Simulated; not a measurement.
# What HF and r²SCAN cost for BSi2H2OCl

BSi2H2OCl has 7 atoms, and is taken here as neutral and with spin multiplicity 1. A run at the r²SCAN-D4/def2-SVP level (92 basis functions) needed 3.0 s, on 1 thread of an Arm Neoverse V1.

Neighbour distances include: Si–Cl 2.07 Å, Si–Si 2.25 Å, Si–O 1.51 Å, B–Si 1.85 Å. Single points, run with an electronic-structure code. Each run used 1 thread of an Arm Neoverse V1.

| Method | Basis | Energy (hartree) | Wall time | Notes |
| --- | --- | --- | --- | --- |
| r²SCAN-D4 | def2-SVP (92 functions) | −1139.87071 | 3.0 s | no search from other starts |
| HF | STO-3G (39 functions) | −1125.01979 | 0.30 s |  |

No ratio is drawn from the two times, since the runs differ in settings.

The r²SCAN-D4/def2-SVP run was launched with `dft run input.yaml --threads 1 --pin off --max-ram 2610MiB --events-out events.jsonl --progress --plain --runs-dir runs`.

Each time is the wall time of a single run on a shared host, where other jobs can slow it. The program was a development build of December 2026, and later builds may differ in speed. Unless noted, its times include a search for a lower state from other starts. Results belong to these settings; their convergence is not shown here.
